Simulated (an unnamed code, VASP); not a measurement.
# WPt3Sb4 at 2 levels of theory: results, times and hardware

The system is a crystal of composition WPt3Sb4. A relaxation of cell and atoms at the r²SCAN+rVV10 level (8 atoms, 6×6×2 k mesh) finished in 54 min in VASP, with 1 MPI rank on an Intel Xeon (Emerald Rapids).

Starting cell: 8 atoms, space group P4/mmm, edges of 3.473, 3.473 and 12.374 Å, angles of 90°, 18.65 Å³ per atom. Relaxation of cell and atoms, computed with VASP 6.6.1. Settings: plane waves to 550 eV with PAW (Pt, Sb, W_sv); a 6×6×2 k mesh; no spin polarisation. r²SCAN+rVV10 took 54 min with 1 MPI rank on an Intel Xeon (Emerald Rapids). Result: relaxed volume 18.85 Å³/atom, no gap.

The time of r²SCAN+rVV10 includes a first relaxation with PBE, which took 12 min.

Starting cell: 8 atoms, space group P1, edges of 3.453, 3.469 and 12.106 Å, angles of 89.1°, 90.6° and 89.8°, 18.12 Å³ per atom. Relaxation of cell and atoms, run with the unnamed code. Further output: fields on a grid. Settings: plane waves to 420 eV with PAW; a 6×6×2 k mesh; no spin polarisation; PBEsol, on 4 threads of an Arm Neoverse V1. Result: relaxed volume 18.66 Å³/atom, no gap.

Each step of the r²SCAN+rVV10 run was launched with `mpirun -np 1 vasp_std > vasp.out`.

Times are wall-clock times, each measured once on a shared host, where other jobs can slow it. The unnamed code was a development build of December 2026. The results hold for the settings shown, and need not be converged.
